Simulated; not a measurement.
# TeBr6 at 2 levels of theory: results, times and hardware

The system is a crystal of composition TeBr6. A relaxation of the atoms at the r²SCAN level (14 atoms, 5×5×3 k mesh) finished in 3.0 min, on 4 threads of an Arm Neoverse N1. Every run below took under five minutes.

Starting cell: 14 atoms, space group P4/mnc, edges of 7.428, 7.428 and 11.081 Å, angles of 90°, 43.67 Å³ per atom. Relaxations of the atoms, run with an electronic-structure code. Further output: populations and field gradients. Settings: a 5×5×3 k mesh; no spin polarisation. Hardware for each run: 4 threads of an Arm Neoverse N1.

| Method | Basis | Gap (eV) | Wall time | Notes |
| --- | --- | --- | --- | --- |
| PBE | PAW, 420 eV | none | 85 s |  |
| r²SCAN | PAW, 500 eV | 0.17 | 3.0 min | also fields on a grid |

No ratio is drawn from the two times, since the runs differ in settings.

The r²SCAN run was launched with `dft run input.yaml --threads 4 --pin off --max-ram 8192MiB --backend cpu --events-out ev --progress --plain --runs-dir out`.

Times are wall-clock times, each measured once on a shared host, where other jobs can slow it. The times of the program are those of a development build of December 2026. Gaps are read on the k mesh, which can miss the band edges. The results hold for the settings shown, and need not be converged.
